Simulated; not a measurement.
# SrAl5: results and run times by method

The system is a crystal of composition SrAl5. A run at the r²SCAN level (6 atoms, 12×12×8 k mesh) finished in 2.0 min, on 1 thread of an Arm Neoverse V2. Every run below took under five minutes.

Cell: 6 atoms, space group P6/mmm, edges of 5.764, 5.764 and 4.381 Å, angles of 90°, 90° and 120°, 21.01 Å³ per atom. Single points with forces, stress, bands on a path, DOS, Bader charges and populations, computed with an electronic-structure code. Settings: a 12×12×8 k mesh; no spin polarisation. Hardware for each run: 1 thread of an Arm Neoverse V2.

| Method | Basis | Gap (eV) | Pressure (GPa) | Wall time | Notes |
| --- | --- | --- | --- | --- | --- |
| PBE | PAW, 420 eV | none | 0.0 | 75 s |  |
| r²SCAN | PAW, 500 eV | none | −1.0 | 2.0 min | also fields on a grid |

No cost ratio is given, since the runs differ in settings.

The r²SCAN run was launched with `dft run input.yaml --threads 1 --pin off --max-ram 2048MiB --backend cpu --events-out ev --progress --plain --runs-dir out`.

Each time is the wall time of a single run on a shared host, where other jobs can slow it. The program was a development build of December 2026, and later builds may differ in speed. The results hold for the settings shown, and need not be converged.
